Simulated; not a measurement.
# What HF and r²SCAN cost for InAlSiH4

InAlSiH4 (SMILES [AlH2-]1[SiH+][InH]1) has 7 atoms, and is taken here as neutral and with spin multiplicity 1. A run at the r²SCAN-D4/def2-SVP level (82 basis functions) took 2.1 s, on 1 thread of an Intel Xeon 6975P-C (Granite Rapids). Every run below took under ten seconds.

Neighbour distances include: In–Si 2.78 Å, In–Al 3.20 Å, Al–Si 2.42 Å, In–H 2.03 Å. Single points, computed with an electronic-structure code. Hardware for each run: 1 thread of an Intel Xeon 6975P-C (Granite Rapids).
- r²SCAN-D4 (def2-SVP, 82 functions; no search from other starts; core potential): 2.1 s; energy −724.22050 hartree, HOMO–LUMO gap 2.59 eV
- HF (STO-3G, 49 functions): 0.61 s; energy −6209.64258 hartree

No cost ratio is given, since the runs differ in settings.

The r²SCAN-D4/def2-SVP run was launched with `dft run input.yaml --threads 1 --pin off --max-ram 2610MiB --events-out events.jsonl --progress --plain --runs-dir runs`.

Times are wall-clock times, each measured once on a shared host, where other jobs can slow it. The program was a development build of December 2026, and later builds may differ in speed. Unless noted, its times include a search for a lower state from other starts. The results hold for the settings shown, and need not be converged.
